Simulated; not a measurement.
What PBE and CCSD(T) cost for C6H8CuP

C6H8CuP has 16 atoms, and is taken here as neutral and with spin multiplicity 1. A run at the CCSD(T)/def2-SVP level (173 basis functions) finished in 45 s, on 4 threads of an Intel Xeon at 2.8 GHz, building on an earlier run. Every run below took under a minute.

Neighbour distances include: Cu–P 2.19 Å, Cu–C 1.90 Å, C–C 1.40 to 1.41 Å, P–H 1.42 Å. Single points, run with an electronic-structure code. Settings: no search from other starts. Each one ran with 4 threads of an Intel Xeon at 2.8 GHz.

Method      Basis                      Energy (hartree)  Correlation energy (hartree)  HOMO–LUMO gap (eV)  Dipole (D)  Wall time  Notes
PBE-D4      def2-TZVP (316 functions)  −2214.73242       –                             3.39                –           4.1 s      started from an earlier run
r²SCAN-D4   def2-TZVP (316 functions)  −2215.25143       –                             3.65                –           6.5 s      started from an earlier run
HF          6-31G (110 functions)      −2211.04685       –                             9.70                –           1.1 s
B3LYP-D4    def2-TZVP (316 functions)  −2215.52402       –                             4.93                –           6.5 s      started from an earlier run
PBE0-D4     def2-TZVP (316 functions)  −2214.77217       –                             5.30                6.31        11 s       started from an earlier run; also forces
r²SCANh-D4  def2-TZVP (316 functions)  −2215.21331       –                             4.39                –           9.5 s      started from an earlier run
B2PLYP      def2-TZVP (316 functions)  −2214.77907       –                             –                   –           12 s       20 frozen orbitals; started from an earlier run
MP2         def2-TZVP (316 functions)  −2213.16233       −1.56793                      –                   –           9.5 s      20 frozen orbitals; started from an earlier run
RPA@PBE     def2-TZVP (316 functions)  −2213.82193       −2.34429                      –                   –           11 s       20 frozen orbitals; started from an earlier run
CCSD(T)     def2-SVP (173 functions)   −2212.32930       −1.32955                      –                   –           45 s       20 frozen orbitals; started from an earlier run

No ratio to PBE-D4/def2-TZVP is drawn for the higher levels, because of different settings or a start from an earlier run.

The CCSD(T)/def2-SVP run was launched with:
    dft run in.yaml --threads 4 --pin off --events-out ev --progress --plain --max-ram 4787MiB

Each time is the wall time of a single run on a host shared with other jobs, which makes it rough. The times of the program are those of a development build of December 2026. The results hold for the settings shown, and need not be converged.
